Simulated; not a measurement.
# How long does RPA@PBE take for C2H3Cl2N?

C2H3Cl2N has 8 atoms, and is taken here with a charge of −1 and with spin multiplicity 2. A run at the RPA@PBE/def2-TZVPP level (219 basis functions) needed 38 s, on 2 threads of an AMD EPYC 7R43 (Zen 3). Every run below took under a minute.

Neighbour distances: C–Cl 1.72 to 1.75 Å, C–N 1.24 to 1.43 Å, C–H 1.09 Å. Single point with forces, run with an electronic-structure code. Settings: def2-TZVP (185 functions); unrestricted. PBE-QIDH (13 frozen orbitals) took 40 s on 2 threads of an AMD EPYC 7R43 (Zen 3). Result: energy −1052.52102 hartree.

Another geometry was used too. Neighbour distances: C–Cl 1.67 to 1.76 Å, C–N 1.33 to 1.38 Å, C–H 1.04 to 1.11 Å. The geometry need not be a minimum. Single point, run with an electronic-structure code. Settings: def2-TZVPP (219 functions); restricted open-shell. RPA@PBE (13 frozen orbitals) took 38 s on 2 threads of an AMD EPYC 7R43 (Zen 3). Result: energy −1052.33112 hartree, correlation energy −1.48978 hartree.

The RPA@PBE/def2-TZVPP run was launched with `dft run in.yaml --threads 2 --pin off --events-out ev --progress --plain --max-ram 4352MiB`.

Times are wall-clock times, each measured once on a host shared with other jobs, which makes it rough. The times of the program are those of a development build of December 2026. Unless noted, its times include a search for a lower state from other starts. Results belong to these settings; their convergence is not shown here.
